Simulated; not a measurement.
# How long does HSE06 take for Si6C6H2O2?

The system is a slab of composition Si6C6H2O2. A run at the HSE06 level (16 atoms, 4×4×1 k mesh) took 12 s, on one NVIDIA GB300 GPU and 8 threads of an Arm Neoverse V2. Every run below took under a minute.

Cell: 16 atoms, edges of 3.081, 3.081 and 28.706 Å, angles of 90°, 90° and 120°. Single point with forces, populations and analysis of states, run with an electronic-structure code. Settings: plane waves to 420 eV with PAW; a 4×4×1 k mesh; no spin polarisation. HSE06 took 12 s on one NVIDIA GB300 GPU and 8 threads of an Arm Neoverse V2. Result: gap 1.41 eV, largest force 0.745 eV/Å.

The forces show that the atoms are well away from equilibrium.

Starting cell: 16 atoms, edges of 3.081, 3.081 and 28.706 Å, angles of 90°, 90° and 120°. Its atoms' positions may differ from those above. Relaxation of the atoms, run with an electronic-structure code. Further output: populations. Settings: plane waves to 420 eV with PAW; a 6×6×1 k mesh; no spin polarisation. PBEsol took 19 s on one NVIDIA GB300 GPU and 8 threads of an Arm Neoverse V2. Result: gap 0.34 eV.

Each time is the wall time of a single run on a host shared with other jobs, which makes it rough. Other jobs may have used the GPU too. The times of the program are those of a development build of December 2026. Gaps lie between the cell's highest filled and lowest empty level on the k mesh. Results belong to these settings; their convergence is not shown here.
